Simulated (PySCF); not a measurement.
# The cost of calculations on C7H4F2O

C7H4F2O (SMILES C#CC1=C(F)C(F)C=CO1) has 14 atoms, and is taken here as neutral and with spin multiplicity 1. A TDDFT calculation at the B3LYP/def2-SVPD level (241 basis functions) finished in 47 s in PySCF, on 1 thread of an Arm Neoverse V2. Every run below took under a minute.

Neighbour distances: C–F 1.35 to 1.41 Å, C–O 1.35 to 1.36 Å, C–C 1.20 to 1.49 Å, C–H 1.05 to 1.10 Å. TDDFT calculations with polarisability, run with PySCF 2.14.0 (with in-house routines). Settings: def2-SVPD (241 functions); density fitting. Hardware for each run: 1 thread of an Arm Neoverse V2.

| Method | Lowest singlet excitation (eV) | HOMO–LUMO gap (eV) | Wall time | Notes |
| --- | --- | --- | --- | --- |
| KT2 | 4.76 | 4.01 | 26 s | 6 singlets and 5 triplets; Tamm–Dancoff; continuum solvent, tetrahydrofuran |
| B3LYP | 5.22 | 5.55 | 47 s | 1 singlet and 2 triplets |
| PBE0 | 5.34 | 5.96 | 40 s | 6 singlets and 2 triplets |

No ratio to KT2 is drawn for B3LYP or PBE0, since the runs differ in settings.

Times are wall-clock times, each measured once on a host shared with other jobs, which makes it rough. The results hold for the settings shown, and need not be converged.
